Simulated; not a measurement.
# B31GeP32: results and run times by method

The system is a supercell of composition B31GeP32 with a charge of −1 per cell. A run at the HSE06 level (64 atoms, 1×1×1 shifted k mesh) took 9.1 s, on one NVIDIA GB200 GPU and 8 threads of an Arm Neoverse V2.

Cell: 64 atoms, edges of 9.040 Å, angles of 90°, 11.54 Å³ per atom. Single point with forces, populations and analysis of states, run with an electronic-structure code. Settings: plane waves to 420 eV with PAW; a 1×1×1 shifted k mesh; no spin polarisation; symmetry off. HSE06 took 9.1 s on one NVIDIA GB200 GPU and 8 threads of an Arm Neoverse V2. Result: largest force 0.162 eV/Å.

At one k point in this cell, the results of HSE06 may be off.

Starting cell: 64 atoms, edges of 9.040 Å, angles of 90°, 11.54 Å³ per atom. Its atoms' positions may differ from those above. Relaxation of the atoms, computed with an electronic-structure code. Further output: populations. Settings: plane waves to 420 eV with PAW; a 1×1×1 shifted k mesh; no spin polarisation; symmetry off. PBEsol took 2.9 s on one NVIDIA GB200 GPU and 8 threads of an Arm Neoverse V2. Result: gap 0.24 eV.

The HSE06 run was launched with `dft run in.yaml --threads 8 --pin off --max-ram 118750MiB --runs-dir r --events-out ev --progress --plain --backend cuda --devices 0, --max-vram 170GiB`.

Each time is the wall time of a single run on a host shared with other jobs, which makes it rough. Other jobs may have used the GPU too. The program was a development build of December 2026, and later builds may differ in speed. Gaps lie between the cell's highest filled and lowest empty level on the k mesh. Results belong to these settings; their convergence is not shown here.
